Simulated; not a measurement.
# The cost of calculations on Al2Si4P2H12Cl4

Al2Si4P2H12Cl4 has 24 atoms, and is taken here as neutral and with spin multiplicity 3, which need not be its ground state. A run at the PBE0-DH/6-31G* level (240 basis functions) took 67 s, on 4 threads of an Arm Neoverse V2. Every run below took under five minutes.

Neighbour distances: Al–Cl 2.13 to 2.14 Å, Si–P 2.26 Å, Al–P 2.41 Å, Si–H 1.50 Å. Single points, run with an electronic-structure code. Settings: unrestricted; no search from other starts. Each one ran with 4 threads of an Arm Neoverse V2.

| Method | Basis | Energy (hartree) | Wall time | Notes |
| --- | --- | --- | --- | --- |
| PBE-D4 | def2-SVP (276 functions) | −4170.57224 | 18 s | started from an earlier run |
| r²SCAN-D4 | def2-SVP (276 functions) | −4172.20362 | 46 s | started from an earlier run |
| PBE0-D4 | def2-SVP (276 functions) | −4170.95114 | 45 s |  |
| PBE0-DH | 6-31G* (240 functions) | −4171.69263 | 67 s | 60 frozen orbitals |

No ratio to PBE-D4/def2-SVP is drawn for r²SCAN-D4/def2-SVP, PBE0-D4/def2-SVP or PBE0-DH/6-31G*, because of different settings or a start from an earlier run.

The PBE0-DH/6-31G* run was launched with `dft run in.yaml --threads 4 --pin off --events-out ev --progress --plain --max-ram 6963MiB`.

Each time is the wall time of a single run on a shared host, where other jobs can slow it. The times of the program are those of a development build of December 2026. Results belong to these settings; their convergence is not shown here.
